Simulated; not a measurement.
# Timings for SnF2: PBE and r²SCAN

The system is a crystal of composition SnF2. A relaxation of cell and atoms at the r²SCAN+rVV10 level (12 atoms, 4×4×4 k mesh) needed 61 s, on one NVIDIA H100 GPU and 2 threads of an AMD EPYC 7R13 (Zen 3).

Starting cell: 12 atoms, space group P4_12_12, edges of 5.075, 5.075 and 8.255 Å, angles of 90°, 17.72 Å³ per atom. Relaxation of cell and atoms, run with an electronic-structure code. Settings: plane waves to 500 eV with PAW; a 4×4×4 k mesh; no spin polarisation. r²SCAN+rVV10 took 61 s on one NVIDIA H100 GPU and 2 threads of an AMD EPYC 7R13 (Zen 3). Result: relaxed volume 17.36 Å³/atom, gap 3.59 eV.

Starting cell: 12 atoms, space group P4_12_12, edges of 5.041, 5.041 and 8.435 Å, angles of 90°, 17.86 Å³ per atom. Relaxation of cell and atoms, run with an electronic-structure code. Further output: fields on a grid. Settings: plane waves to 420 eV with PAW; a 6×6×4 k mesh; no spin polarisation. PBE took 17 min on 1 thread of an AMD EPYC 7R43 (Zen 3). Result: relaxed volume 19.91 Å³/atom, gap 3.31 eV.

Each time is the wall time of a single run on a host shared with other jobs, which makes it rough. Other jobs may have used the GPU too. The program was a development build of December 2026, and later builds may differ in speed. Gaps are read on the k mesh, which can miss the band edges. The results hold for the settings shown, and need not be converged.
